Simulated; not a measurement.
# How long does r²SCAN take for Cs3Cd4Te4?

The system is a crystal of composition Cs3Cd4Te4. A run at the r²SCAN level (11 atoms, 6×6×6 k mesh) finished in 3.8 min, on 1 thread of an AMD EPYC 9R45 (Zen 5). Every run below took under five minutes.

Cell: 11 atoms, space group I-43m, edges of 8.205 Å, angles of 109.5°, 38.66 Å³ per atom. Single points with forces and stress, computed with an electronic-structure code. Settings: no spin polarisation. Each one ran with 1 thread of an AMD EPYC 9R45 (Zen 5).

| Method | Basis | k mesh | Gap (eV) | Pressure (GPa) | Largest force (eV/Å) | Wall time | Notes |
| --- | --- | --- | --- | --- | --- | --- | --- |
| PBE | PAW, 420 eV | 4×4×4 | none | 0.0 | 0.011 | 9.1 s |  |
| r²SCAN | PAW, 500 eV | 6×6×6 | none | −0.7 | 0.074 | 3.8 min | also bands on a path, DOS and populations |

No ratio is drawn from the two times, since the runs differ in settings.

The r²SCAN run was launched with `dft run input.yaml --threads 1 --pin off --max-ram 2560MiB --backend cpu --events-out ev --progress --plain --runs-dir out`.

Each time is the wall time of a single run on a shared host, where other jobs can slow it. The program was a development build of December 2026, and later builds may differ in speed. The results hold for the settings shown, and need not be converged.
